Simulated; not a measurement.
# What r²SCAN and HSE06 cost for ScSi11O23

The system is a supercell of composition ScSi11O23 with a charge of +1 per cell. A run at the HSE06 level (35 atoms, 1×1×1 shifted k mesh) finished in 18 s, on one NVIDIA H100 GPU and 5 threads of an AMD EPYC 7R13 (Zen 3). Every run below took under a minute.

Cell: 35 atoms, edges of 9.902, 9.902 and 5.443 Å, angles of 90°, 90° and 120°, 13.20 Å³ per atom. Single points with forces, populations and analysis of states, run with an electronic-structure code. Settings: a 1×1×1 shifted k mesh; no spin polarisation; symmetry off.
- r²SCAN (plane waves to 500 eV with PAW): 13 s on 5 threads of an AMD EPYC 7R13 (Zen 3); gap 5.54 eV, largest force 0.516 eV/Å
- HSE06 (plane waves to 420 eV with PAW): 18 s on one NVIDIA H100 GPU and 5 threads of an AMD EPYC 7R13 (Zen 3); gap 6.73 eV, largest force 0.503 eV/Å

No ratio is drawn from the two times, since the runs differ in hardware and settings. The forces show that the atoms are well away from equilibrium.

The HSE06 run was launched with `dft run in.yaml --threads 5 --pin off --max-ram 61750MiB --runs-dir r --events-out ev --progress --plain --backend cuda --devices 0, --max-vram 37GiB`.

Each time is the wall time of a single run on a shared host, where other jobs can slow it. Other jobs may have used the GPU too. The times of the program are those of a development build of December 2026. Gaps lie between the cell's highest filled and lowest empty level on the k mesh. The 1×1×1 mesh is coarse, and a denser one would cost more. The results hold for the settings shown, and need not be converged.
